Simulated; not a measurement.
# The cost of calculations on C3H9B

C3H9B has 13 atoms, and is taken here as neutral and with spin multiplicity 3, which need not be its ground state. A run at the PBE0-D4/def2-TZVP level (178 basis functions) needed 7.5 s, on 4 threads of an Arm Neoverse V1. Every run below took under a minute.

Neighbour distances: B–C 1.58 Å, C–H 1.10 to 1.11 Å. Single points, computed with an electronic-structure code. Settings: def2-TZVP (178 functions); unrestricted; no search from other starts. Hardware for each run: 4 threads of an Arm Neoverse V1.

| Method | Energy (hartree) | Wall time | Notes |
| --- | --- | --- | --- |
| PBE-D4 | −144.23055 | 6.0 s | started from an earlier run |
| r²SCAN-D4 | −144.34921 | 11 s | started from an earlier run |
| PBE0-D4 | −144.25304 | 7.5 s |  |

No ratio to PBE-D4 is drawn for r²SCAN-D4 or PBE0-D4, because of different settings or a start from an earlier run.

The PBE0-D4 run was launched with `dft run in.yaml --threads 4 --pin off --events-out ev --progress --plain --max-ram 3916MiB`.

Times are wall-clock times, each measured once on a host shared with other jobs, which makes it rough. The times of the program are those of a development build of December 2026. The results hold for the settings shown, and need not be converged.
